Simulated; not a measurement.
# Timings for CH2Pt: PBE, PBE0 and more

CH2Pt (SMILES [CH2]=[Pt]) has 4 atoms, and is taken here as neutral and with spin multiplicity 1. A run at the PBE0-D4/def2-SVP level (56 basis functions) took 1.3 s, on 4 threads of an Intel Xeon at 2.5 GHz (Skylake/Cascade Lake). Every run below took under ten seconds.

Neighbour distances: Pt–C 1.77 Å, C–H 1.09 Å. Single points, run with an electronic-structure code. Settings: core potential. Each run used 4 threads of an Intel Xeon at 2.5 GHz (Skylake/Cascade Lake).

| Method | Basis | Energy (hartree) | Wall time | Notes |
| --- | --- | --- | --- | --- |
| LDA | def2-TZVPP | −158.06297 | 2.6 s |  |
| PBE-D4 | def2-TZVPP | −158.60423 | 3.3 s |  |
| r²SCAN-D4 | def2-TZVPP | −158.63206 | 2.6 s |  |
| B3LYP-D4 | def2-TZVPP | −158.65359 | 1.6 s |  |
| PBE0-D4 | def2-SVP (56 functions) | −158.48729 | 1.3 s |  |
| ωB97M-V | def2-TZVPP | −158.47419 | 5.1 s |  |
| B2PLYP | def2-TZVPP | −158.43214 | 3.9 s | 1 frozen orbital |

With matching settings and hardware, r²SCAN-D4/def2-TZVPP took about 0.79 times as long as PBE-D4/def2-TZVPP, ωB97M-V/def2-TZVPP about 1.6 times and B2PLYP/def2-TZVPP about 1.2 times. A ratio under one can come from fewer iterations or a quieter host. No ratio to PBE-D4/def2-TZVPP is drawn for PBE0-D4/def2-SVP, since the runs differ in settings.

The PBE0-D4/def2-SVP run was launched with `dft run input.yaml --threads 4 --pin off --max-ram 10240MiB --backend cpu --events-out ev --progress --plain --runs-dir out`.

Times are wall-clock times, each measured once on a shared host, where other jobs can slow it. The times of the program are those of a development build of December 2026. Unless noted, its times include a search for a lower state from other starts. The results hold for the settings shown, and need not be converged.
